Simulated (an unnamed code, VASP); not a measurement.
# PBEsol and r²SCAN for OsAsTe

The system is a crystal of composition OsAsTe. A relaxation of cell and atoms at the r²SCAN+rVV10 level (6 atoms, 6×6×4 k mesh) finished in 71 min in VASP, with 1 MPI rank on an Intel Xeon.

Starting cell: 6 atoms, space group P4/nmm, edges of 4.272, 4.272 and 7.103 Å, angles of 90°, 21.60 Å³ per atom. Relaxation of cell and atoms, computed with VASP 6.6.1. Settings: plane waves to 660 eV with PAW (As, Os, Te); a 6×6×4 k mesh; no spin polarisation. r²SCAN+rVV10 took 71 min with 1 MPI rank on an Intel Xeon. Result: relaxed volume 21.93 Å³/atom, no gap.

The time of r²SCAN+rVV10 includes a first relaxation with PBE, which took 40 min.

Starting cell: 6 atoms, space group P4/nmm, edges of 4.109, 4.109 and 7.253 Å, angles of 90°, 20.41 Å³ per atom. Relaxation of cell and atoms, run with the unnamed code. Further output: fields on a grid. Settings: plane waves to 420 eV with PAW; a 6×6×4 k mesh; no spin polarisation; PBEsol. Result: relaxed volume 21.60 Å³/atom, no gap.

Each step of the r²SCAN+rVV10 run was launched with `mpirun -np 1 vasp_std > vasp.out`.

Times are wall-clock times, each measured once on a host shared with other jobs, which makes it rough. The unnamed code was a development build of December 2026. The results hold for the settings shown, and need not be converged.
